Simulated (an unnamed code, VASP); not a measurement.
# NiTeS: results and run times by method

The system is a slab of composition NiTeS. A run at the HSE06 level (3 atoms, 6×6×1 k mesh) finished in 2.0 min in the unnamed code, on 4 threads of an Arm Neoverse V1.

Cell: 3 atoms, edges of 3.539, 3.539 and 30.212 Å, angles of 90°, 90° and 120°. Single points, run with the unnamed code. Settings: no spin polarisation.

| Method | Basis | k mesh | Gap (eV) | Largest force (eV/Å) | Wall time | Hardware | Notes |
| --- | --- | --- | --- | --- | --- | --- | --- |
| PBE | PAW, 420 eV | 6×6×1 | none | 0.138 | 2.3 s | 4 threads, Arm Neoverse V1 | also forces and stress |
| r²SCAN | PAW, 500 eV | 6×6×1 | none | – | 5.8 s | 1 × NVIDIA H100 + 2 threads, AMD EPYC 7R13 (Zen 3) | also bands on a path and Wannier functions |
| r²SCAN | PAW, 500 eV | 12×12×1 | none | 0.001 | 17 s | 4 threads, Arm Neoverse V1 | also forces, stress and bands on a path |
| HSE06 | PAW, 420 eV | 6×6×1 | none | 0.635 | 2.0 min | 4 threads, Arm Neoverse V1 | also forces and stress |

With matching settings and hardware, HSE06 took about 52 times as long as PBE. No ratio to PBE is drawn for r²SCAN (GPU) or r²SCAN (CPU), since the runs differ in hardware or settings.

Another structure of this composition, at the start: 3 atoms, edges of 3.549, 3.549 and 29.767 Å, angles of 90°, 90° and 120°. Relaxations of the atoms and part of the cell, computed with the unnamed code. Settings: a 12×12×1 k mesh; no spin polarisation. Each run used 4 threads of an AMD EPYC 7R13 (Zen 3).

| Method | Basis | Gap (eV) | Wall time |
| --- | --- | --- | --- |
| LDA | PAW, 420 eV | none | 24 s |
| r²SCAN | PAW, 500 eV | none | 41 s |

No cost ratio is given, since the runs differ in settings.

Another structure of this composition: 3 atoms, edges of 3.527, 3.527 and 29.767 Å, angles of 90°, 90° and 120°. Single points with forces and stress, run with VASP 6.6.1. Settings: plane waves to 520 eV with PAW (Ni, S, Te); no spin polarisation.

| Method | k mesh | Gap (eV) | Largest force (eV/Å) | Hardware |
| --- | --- | --- | --- | --- |
| PBE | 12×12×1 | none | 0.258 | 1 MPI rank, AMD EPYC 7R13 (Zen 3) |
| r²SCAN | 12×12×1 | none | 0.039 | 1 MPI rank, AMD EPYC 7R13 (Zen 3) |
| PBE0 | 6×6×1 | none | 0.266 | 1 MPI rank, AMD EPYC (Zen 3) |

The starting cell is the same as just above. Relaxation of the atoms and part of the cell, run with the unnamed code. Settings: plane waves to 420 eV with PAW; a 6×6×1 k mesh; no spin polarisation. HSE06 took 7.8 min on 4 threads of an AMD EPYC 7R13 (Zen 3). Result: no gap.

The HSE06 (single point) run was launched with `dft run input.yaml --threads 4 --pin off --max-ram 4608MiB --backend cpu --events-out ev --progress --plain --runs-dir out`.

Times are wall-clock times, each measured once on a shared host, where other jobs can slow it. Other jobs may have used the GPU too. The unnamed code was a development build of December 2026, and later builds may differ in speed. The results hold for the settings shown, and need not be converged.
